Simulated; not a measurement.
# How long does r²SCAN take for K3Hg?

The system is a crystal of composition K3Hg. A run at the r²SCAN level (4 atoms, 4×4×4 k mesh) took 8.1 s, on 1 thread of an Arm Neoverse V1.

Cell: 4 atoms, space group Fm-3m, edges of 6.473 Å, angles of 60°, 47.95 Å³ per atom. Single points with forces and stress, run with an electronic-structure code. Settings: no spin polarisation.

| Method | Basis | k mesh | Gap (eV) | Pressure (GPa) | Wall time | Hardware | Notes |
| --- | --- | --- | --- | --- | --- | --- | --- |
| PBE | PAW, 420 eV | 8×8×8 | none | 0.4 | 2.4 min | 1 thread, Arm Neoverse N1 | also analysis of states |
| r²SCAN | PAW, 500 eV | 4×4×4 | none | −0.1 | 8.1 s | 1 thread, Arm Neoverse V1 |  |

No cost ratio is given, since the runs differ in hardware and settings.

The r²SCAN run was launched with `dft run input.yaml --threads 1 --pin off --max-ram 3072MiB --backend cpu --events-out ev --progress --plain --runs-dir out`.

Times are wall-clock times, each measured once on a host shared with other jobs, which makes it rough. The program was a development build of December 2026, and later builds may differ in speed. The results hold for the settings shown, and need not be converged.
